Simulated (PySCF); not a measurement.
# TbH8O4 at 2 levels of theory: results, times and hardware

TbH8O4 has 13 atoms, and is taken here with a charge of +3 and with spin multiplicity 1. A run at the TPSS level (129 basis functions) needed 24 s in PySCF, on 2 threads of an Intel Xeon Platinum 8488C (Sapphire Rapids), building on an earlier run.

Neighbour distances: Tb–O 2.29 Å, O–H 0.98 Å. Single points with forces, computed with PySCF 2.14.0. Settings: Tb lcecp-1-SVP with ECP54, O def2-SVP, H def2-SVP (129 functions); density fitting; 8 f electrons in the core, outside the multiplicity; started from an earlier run. Each run used 2 threads of an Intel Xeon Platinum 8488C (Sapphire Rapids).

| Method | Energy (hartree) | HOMO–LUMO gap (eV) | Wall time |
| --- | --- | --- | --- |
| TPSS | −341.03177 | 6.64 | 24 s |
| HF | −339.06397 | 17.94 | 5.5 s |

No cost ratio is given, because of a start from an earlier run.

The TPSS run was launched with `OMP_NUM_THREADS=2 python run.py`.

Times are wall-clock times, each measured once on a shared host, where other jobs can slow it. The results hold for the settings shown, and need not be converged.
